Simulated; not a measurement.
What PBE and CCSD(T) cost for Sn2S3

Sn2S3 has 5 atoms, and is taken here as neutral and with spin multiplicity 1. A run at the CCSD(T)/def2-TZVP level (211 basis functions) needed 3.3 min, on 4 threads of an Arm Neoverse V1, building on an earlier run. Every run below took under five minutes.

Neighbour distances: Sn–Sn 3.38 Å, Sn–S 2.22 to 2.50 Å. Single points, run with an electronic-structure code. Settings: no search from other starts. Each run used 4 threads of an Arm Neoverse V1.

Method        Basis                      Energy (hartree)  Correlation energy (hartree)  HOMO–LUMO gap (eV)  Dipole (D)  Wall time  Notes
PBE-D4        def2-TZVP (211 functions)  −1622.88779       –                             1.94                4.98        3.7 s      core potential; started from an earlier run; also forces
r²SCAN-D4     def2-TZVP (211 functions)  −1623.46403       –                             2.21                –           8.0 s      core potential; started from an earlier run
HF            STO-3G (81 functions)      −13106.22059      –                             8.67                –           1.1 s
CAM-B3LYP-D4  def2-TZVP (211 functions)  −1623.36750       –                             5.67                –           6.5 s      core potential; started from an earlier run
LC-ωPBE       def2-TZVP (211 functions)  −1623.05500       –                             7.97                –           4.3 s      core potential; started from an earlier run
PBE0-D4       def2-TZVP (211 functions)  −1622.98417       –                             3.60                –           6.0 s      core potential; started from an earlier run
RPA@PBE       def2-TZVP (211 functions)  −1621.04910       −1.65500                      –                   –           8.5 s      23 frozen orbitals; core potential; started from an earlier run
CCSD(T)       def2-TZVP (211 functions)  −1620.66060       −1.17939                      –                   –           3.3 min    23 frozen orbitals; core potential; started from an earlier run

No ratio to PBE-D4/def2-TZVP is drawn for the higher levels, since the runs differ in settings.

The CCSD(T)/def2-TZVP run was launched with:
    dft run in.yaml --threads 4 --pin off --events-out ev --progress --plain --max-ram 4787MiB

Each time is the wall time of a single run on a shared host, where other jobs can slow it. The program was a development build of December 2026, and later builds may differ in speed. Results belong to these settings; their convergence is not shown here.
